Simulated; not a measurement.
# Timings for CH5GaSn: HF and r²SCAN

CH5GaSn (SMILES [CH3][SnH-][GaH+]) has 8 atoms, and is taken here as neutral and with spin multiplicity 1. A run at the r²SCAN-D4/def2-SVP level (97 basis functions) finished in 1.5 s, on 2 threads of an Intel Xeon 6975P-C (Granite Rapids). Every run below took under ten seconds.

Neighbour distances include: Ga–Sn 2.65 Å, Sn–C 2.26 Å, Sn–H 1.80 Å, Ga–H 1.75 Å. Single points, run with an electronic-structure code. Hardware for each run: 2 threads of an Intel Xeon 6975P-C (Granite Rapids).
- r²SCAN-D4 (def2-SVP, 97 functions; no search from other starts; core potential): 1.5 s; energy −2179.98368 hartree, HOMO–LUMO gap 2.41 eV
- HF (STO-3G, 55 functions): 1.9 s; energy −7904.36550 hartree

No ratio is drawn from the two times, since the runs differ in settings.

The r²SCAN-D4/def2-SVP run was launched with `dft run input.yaml --threads 2 --pin off --max-ram 4350MiB --events-out events.jsonl --progress --plain --runs-dir runs`.

Times are wall-clock times, each measured once on a host shared with other jobs, which makes it rough. The program was a development build of December 2026, and later builds may differ in speed. Unless noted, its times include a search for a lower state from other starts. The results hold for the settings shown, and need not be converged.
